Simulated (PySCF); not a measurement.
# How long does PBE0 take for C7H13F3O?

C7H13F3O (SMILES CCC(C)OC(C)C(F)(F)F) has 24 atoms, and is taken here as neutral and with spin multiplicity 1. An NMR calculation at the PBE0/pcSseg-1 level (252 basis functions) finished in 29 s in PySCF, on 2 threads of an AMD EPYC 9R45 (Zen 5). Every run below took under a minute.

Neighbour distances: C–F 1.33 to 1.34 Å, C–O 1.39 to 1.42 Å, C–C 1.51 to 1.53 Å, C–H 1.10 to 1.11 Å. NMR calculations, run with PySCF 2.14.0 (with in-house routines). Settings: pcSseg-1 (252 functions); density fitting. Hardware for each run: 2 threads of an AMD EPYC 9R45 (Zen 5).

| Method | Mean C shielding (ppm) | Mean H shielding (ppm) | HOMO–LUMO gap (eV) | Wall time | Notes |
| --- | --- | --- | --- | --- | --- |
| PBE0 | 132.5 | 29.83 | 8.99 | 29 s | also field gradients and fields on a grid |
| ωB97X-D | 132.5 | 29.94 | 12.72 | 25 s |  |

No ratio is drawn from the two times, since the runs differ in settings.

Times are wall-clock times, each measured once on a host shared with other jobs, which makes it rough. Results belong to these settings; their convergence is not shown here.
